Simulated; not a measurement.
# How long does CCSD(T) take for CH2OS2?

CH2OS2 has 6 atoms, and is taken here as neutral and with spin multiplicity 1. A run at the CCSD(T)/def2-TZVPP level (174 basis functions) needed 12 s, on 2 threads of an AMD EPYC 9R45 (Zen 5). Every run below took under a minute.

Neighbour distances: S–O 1.47 Å, C–S 1.62 to 1.72 Å, S–H 1.34 Å, C–H 1.08 Å. Single points, run with an electronic-structure code. Settings: def2-TZVPP (174 functions). Each one ran with 2 threads of an AMD EPYC 9R45 (Zen 5).
- PBE-D4: 0.60 s; energy −910.49923 hartree
- r²SCAN-D4: 1.1 s; energy −910.84333 hartree
- B3LYP-D4: 0.85 s; energy −910.99223 hartree
- PBE0-D4: 0.95 s; energy −910.54996 hartree, HOMO–LUMO gap 4.84 eV
- ωB97M-V: 2.4 s; energy −910.86661 hartree
- CCSD(T) (12 frozen orbitals): 12 s; energy −909.78634 hartree, correlation energy −0.82311 hartree

On like hardware and at like settings, ωB97M-V took about 2.0 times as long as r²SCAN-D4, and CCSD(T) about 10 times. No ratio to r²SCAN-D4 is drawn for B3LYP-D4 or PBE0-D4, because of a very short run.

The CCSD(T) run was launched with `dft run in.yaml --threads 2 --pin off --events-out ev --progress --plain --max-ram 4352MiB`.

Each time is the wall time of a single run on a shared host, where other jobs can slow it. The program was a development build of December 2026, and later builds may differ in speed. Unless noted, its times include a search for a lower state from other starts. Results belong to these settings; their convergence is not shown here.
